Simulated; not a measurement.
# The cost of calculations on C7H4

C7H4 (SMILES C#CC#CC1C=C1) has 11 atoms, and is taken here as neutral and with spin multiplicity 1. A run at the r²SCAN-D4/def2-SVP level (118 basis functions) took 1.4 s, on 2 threads of an Intel Xeon at 2.7 GHz. Every run below took under ten seconds.

Neighbour distances: C–C 1.20 to 1.51 Å, C–H 1.05 to 1.09 Å. Single points, run with an electronic-structure code. Hardware for each run: 2 threads of an Intel Xeon at 2.7 GHz.

| Method | Basis | Energy (hartree) | Wall time | Notes |
| --- | --- | --- | --- | --- |
| r²SCAN-D4 | def2-SVP (118 functions) | −268.55683 | 1.4 s | no search from other starts |
| HF | STO-3G (39 functions) | −263.86033 | 0.27 s |  |

No ratio is drawn from the two times, since the runs differ in settings.

The r²SCAN-D4/def2-SVP run was launched with `dft run input.yaml --threads 2 --pin off --max-ram 4350MiB --events-out events.jsonl --progress --plain --runs-dir runs`.

Each time is the wall time of a single run on a host shared with other jobs, which makes it rough. The times of the program are those of a development build of December 2026. Unless noted, its times include a search for a lower state from other starts. Results belong to these settings; their convergence is not shown here.
